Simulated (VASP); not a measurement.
PbSi at 2 levels of theory: results, times and hardware

The system is a crystal of composition PbSi. A run at the HSE06 level (8 atoms, 2×2×2 k mesh) needed 14 min in VASP, with 1 MPI rank on an Intel Xeon.

Cell: 8 atoms, space group P2_13, edges of 5.555 Å, angles of 90°, 21.43 Å³ per atom. Single points with forces and stress, run with VASP 6.6.1. Settings: no spin polarisation. Hardware for each run: 1 MPI rank on an Intel Xeon.

Method  Basis                   k mesh  Gap (eV)  Pressure (GPa)  Largest force (eV/Å)  Wall time  Notes
PBE     PAW (Pb_d, Si), 500 eV  6×6×6   none      10.9            0.650                 2.4 min
HSE06   PAW (Pb_d, Si), 400 eV  2×2×2   none      10.5            0.860                 14 min     also fields on a grid

No ratio is drawn from the two times, since the runs differ in settings. The forces show that the atoms are well away from equilibrium. The time of HSE06 includes a first step with PBE, which took 12 s.

Each step of the HSE06 run was launched with:
    mpirun -np 1 vasp_std > vasp.out

Each time is the wall time of a single run on a shared host, where other jobs can slow it. The 2×2×2 mesh is coarse, and a denser one would cost more. The results hold for the settings shown, and need not be converged.
